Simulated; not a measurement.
GeSi2H6F2 at 2 levels of theory: results, times and hardware

GeSi2H6F2 (SMILES F[SiH2][SiH](F)[GeH3]) has 11 atoms, and is taken here as neutral and with spin multiplicity 1. A run at the r²SCAN-D4/def2-SVP level (126 basis functions) took 3.3 s, on 2 threads of an Intel Xeon Platinum 8259CL (Cascade Lake). Every run below took under ten seconds.

Neighbour distances include: Ge–Si 2.34 Å, Si–Si 2.31 Å, Si–F 1.61 to 1.62 Å, Ge–H 1.50 Å. Single points, run with an electronic-structure code. Hardware for each run: 2 threads of an Intel Xeon Platinum 8259CL (Cascade Lake).

Method     Basis                     Energy (hartree)  HOMO–LUMO gap (eV)  Wall time  Notes
r²SCAN-D4  def2-SVP (126 functions)  −2858.62477       5.64                3.3 s      no search from other starts
HF         STO-3G (52 functions)     −2822.60287       –                   0.65 s

No ratio is drawn from the two times, since the runs differ in settings.

The r²SCAN-D4/def2-SVP run was launched with:
    dft run input.yaml --threads 2 --pin off --max-ram 6090MiB --events-out events.jsonl --progress --plain --runs-dir runs

Each time is the wall time of a single run on a host shared with other jobs, which makes it rough. The program was a development build of December 2026, and later builds may differ in speed. Unless noted, its times include a search for a lower state from other starts. The results hold for the settings shown, and need not be converged.
